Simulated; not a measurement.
# C2H2BO at 6 levels of theory: results, times and hardware

C2H2BO has 6 atoms, and is taken here with a charge of −1 and with spin multiplicity 1. A run at the CCSD(T)/def2-TZVPPD level (185 basis functions) needed 18 s, on 2 threads of an Arm Neoverse V2.

Neighbour distances: B–O 1.24 Å, C–C 1.20 Å, C–H 1.06 to 1.10 Å. No bond of normal length joins BO and C2H2, which come within 1.82 Å. Single points, run with an electronic-structure code. Settings: def2-TZVPPD (185 functions). Each run used 2 threads of an Arm Neoverse V2.
- PBE-D4: 1.6 s; energy −177.31107 hartree
- r²SCAN-D4: 2.8 s; energy −177.42493 hartree
- B3LYP-D4: 2.2 s; energy −177.55140 hartree
- PBE0-D4: 2.1 s; energy −177.31283 hartree, HOMO–LUMO gap 4.15 eV
- ωB97M-V: 6.5 s; energy −177.47608 hartree
- CCSD(T) (4 frozen orbitals): 18 s; energy −177.17121 hartree, correlation energy −0.69121 hartree

On like hardware and at like settings, r²SCAN-D4 took about 1.8 times as long as PBE-D4, ωB97M-V about 4.2 times and CCSD(T) about 12 times.

The CCSD(T) run was launched with `dft run in.yaml --threads 2 --pin off --events-out ev --progress --plain --max-ram 4352MiB`.

Times are wall-clock times, each measured once on a host shared with other jobs, which makes it rough. The program was a development build of December 2026, and later builds may differ in speed. Unless noted, its times include a search for a lower state from other starts. The results hold for the settings shown, and need not be converged.
